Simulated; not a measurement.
# The cost of calculations on C2HGaN

C2HGaN (SMILES [CH+]=C=[N][Ga]) has 5 atoms, and is taken here with a charge of +1 and with spin multiplicity 1. A run at the PBE0/def2-TZVPD level (174 basis functions) finished in 4.8 s, on 1 thread of an AMD EPYC 9R45 (Zen 5). Every run below took under ten seconds.

Neighbour distances: Ga–N 2.31 Å, C–N 1.20 Å, C–C 1.27 Å, C–H 1.06 Å. Single points, computed with an electronic-structure code. Hardware for each run: 1 thread of an AMD EPYC 9R45 (Zen 5).
- r²SCAN-D4 (def2-SVP, 79 functions; no search from other starts): 3.6 s; energy −2055.56605 hartree
- HF (STO-3G, 34 functions): 1.5 s; energy −2029.59697 hartree

No cost ratio is given, since the runs differ in settings.

Another geometry was used too. Neighbour distances: Ga–N 2.29 Å, C–N 1.21 Å, C–C 1.31 Å, C–H 1.09 Å. Single point, run with an electronic-structure code. Settings: def2-TZVPD (174 functions). PBE0 took 4.8 s on 1 thread of an AMD EPYC 9R45 (Zen 5). Result: energy −2055.63779 hartree.

The PBE0/def2-TZVPD run was launched with `dft run input.yaml --threads 1 --pin off --max-ram 2610MiB --events-out events.jsonl --progress --plain --runs-dir runs`.

Each time is the wall time of a single run on a shared host, where other jobs can slow it. The times of the program are those of a development build of December 2026. Unless noted, its times include a search for a lower state from other starts. The results hold for the settings shown, and need not be converged.
